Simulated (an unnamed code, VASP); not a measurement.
# What r²SCAN cost for InSnBr3

The system is a crystal of composition InSnBr3. A relaxation of cell and atoms at the r²SCAN+rVV10 level (10 atoms, 4×4×4 k mesh) took 4.6 min in the unnamed code, on 4 threads of an Arm Neoverse V1.

Starting cell: 10 atoms, space group R3c, edges of 7.994 Å, angles of 60°, 36.10 Å³ per atom. Relaxation of cell and atoms, computed with the unnamed code. Settings: plane waves to 500 eV with PAW; a 4×4×4 k mesh; no spin polarisation. r²SCAN+rVV10 took 4.6 min on 4 threads of an Arm Neoverse V1. Result: relaxed volume 33.69 Å³/atom, gap 2.83 eV.

The cell is the same as at the start above. Single point with forces and stress, run with VASP 6.6.1. Settings: plane waves to 500 eV with PAW (Br, In_d, Sn_d); a 4×4×4 k mesh; no spin polarisation; PBEsol. Result: gap 1.55 eV, pressure 0.0 GPa, largest force 0.015 eV/Å.

The r²SCAN+rVV10 run was launched with `dft run input.yaml --threads 4 --pin off --max-ram 4608MiB --backend cpu --events-out ev --progress --plain --runs-dir out`.

Times are wall-clock times, each measured once on a host shared with other jobs, which makes it rough. The unnamed code was a development build of December 2026, and later builds may differ in speed. Gaps are read on the k mesh, which can miss the band edges. Results belong to these settings; their convergence is not shown here.
